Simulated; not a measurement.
# Ge3Te7: results and run times by method

Ge3Te7 has 10 atoms, and is taken here as neutral and with spin multiplicity 1. A run at the PBE0-D4/def2-SVP level (278 basis functions) finished in 28 s, on 4 threads of an Arm Neoverse V2, building on an earlier run. Every run below took under a minute.

Neighbour distances: Te–Te 2.89 to 3.39 Å, Ge–Te 2.47 to 2.75 Å. Single points, computed with an electronic-structure code. Settings: def2-SVP (278 functions); no search from other starts; core potential; started from an earlier run. Each run used 4 threads of an Arm Neoverse V2.
- PBE-D4 (also forces): 12 s; energy −8105.75751 hartree, HOMO–LUMO gap 1.35 eV, dipole 2.17 D
- r²SCAN-D4: 24 s; energy −8107.40751 hartree, HOMO–LUMO gap 1.52 eV
- PBE0-D4: 28 s; energy −8106.00020 hartree, HOMO–LUMO gap 2.62 eV

No ratio to PBE-D4 is drawn for r²SCAN-D4 or PBE0-D4, since the runs differ in settings.

The PBE0-D4 run was launched with `dft run in.yaml --threads 4 --pin off --events-out ev --progress --plain --max-ram 6963MiB`.

Each time is the wall time of a single run on a shared host, where other jobs can slow it. The times of the program are those of a development build of December 2026. Results belong to these settings; their convergence is not shown here.
